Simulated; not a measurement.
# Li15Nb16CO48 at 2 levels of theory: results, times and hardware

The system is a supercell of composition Li15Nb16CO48 with a charge of +2 per cell. A run at the r²SCAN level (80 atoms, 1×1×1 k mesh) took 47 s, on 8 threads of an Intel Xeon Platinum 8375C (Ice Lake). Every run below took under a minute.

Cell: 80 atoms, edges of 11.101 Å, angles of 55.7°, 10.90 Å³ per atom. Single points with forces, computed with an electronic-structure code. Settings: a 1×1×1 k mesh; spin-polarised; total moment held. Each one ran with 8 threads of an Intel Xeon Platinum 8375C (Ice Lake).
- PBE (plane waves to 420 eV with PAW (an earlier set); started from an earlier run): 7.1 s; gap 0.19 eV, largest force 0.029 eV/Å, net moment 1.00 μB
- r²SCAN (plane waves to 500 eV with PAW (an earlier set)): 47 s; gap 0.27 eV, largest force 0.404 eV/Å, net moment 1.00 μB

No cost ratio is given, since the runs differ in settings.

The r²SCAN run was launched with `dft run input.yaml --threads 8 --pin off --max-ram 19783MiB --backend cpu --events-out ev --progress --plain --runs-dir out`.

Each time is the wall time of a single run on a shared host, where other jobs can slow it. The program was a development build of December 2026, and later builds may differ in speed. With spin, its times can include a search for a lower state. Gaps lie between the cell's highest filled and lowest empty level on the k mesh. The 1×1×1 mesh is coarse, and a denser one would cost more. The results hold for the settings shown, and need not be converged.
